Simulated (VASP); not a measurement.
The cost of calculations on NbPd

The system is a crystal of composition NbPd. A run at the r²SCAN level (2 atoms, 10×10×10 k mesh) finished in 86 s in VASP, with 1 MPI rank on an AMD EPYC 7R13 (Zen 3). Every run below took under five minutes.

Starting cell: 2 atoms, space group Pm-3m, edges of 3.097 Å, angles of 90°, 14.86 Å³ per atom. Relaxation of cell and atoms, computed with VASP 6.6.1. Settings: plane waves to 600 eV with PAW (Nb_sv, Pd); an 11×11×11 k mesh; no spin polarisation. PBE took 3.2 min with 1 MPI rank on an AMD EPYC 7R13 (Zen 3). Result: relaxed volume 16.94 Å³/atom, no gap.

A busy host probably lengthened the run of PBE.

Another cell: 2 atoms, space group Pm-3m, edges of 3.216 Å, angles of 90°, 16.64 Å³ per atom. Single point with fields on a grid, computed with VASP 6.6.1. Settings: plane waves to 520 eV with PAW (Nb_sv, Pd); a 10×10×10 k mesh; no spin polarisation. r²SCAN took 86 s with 1 MPI rank on an AMD EPYC 7R13 (Zen 3). Result: no gap, pressure 0.9 GPa.

The time of r²SCAN includes a first step with PBE, which took 19 s. A busy host probably lengthened the run of r²SCAN.

Each step of the r²SCAN run was launched with:
    mpirun -np 1 vasp_std > vasp.out

Each time is the wall time of a single run on a shared host, where other jobs can slow it. The results hold for the settings shown, and need not be converged.
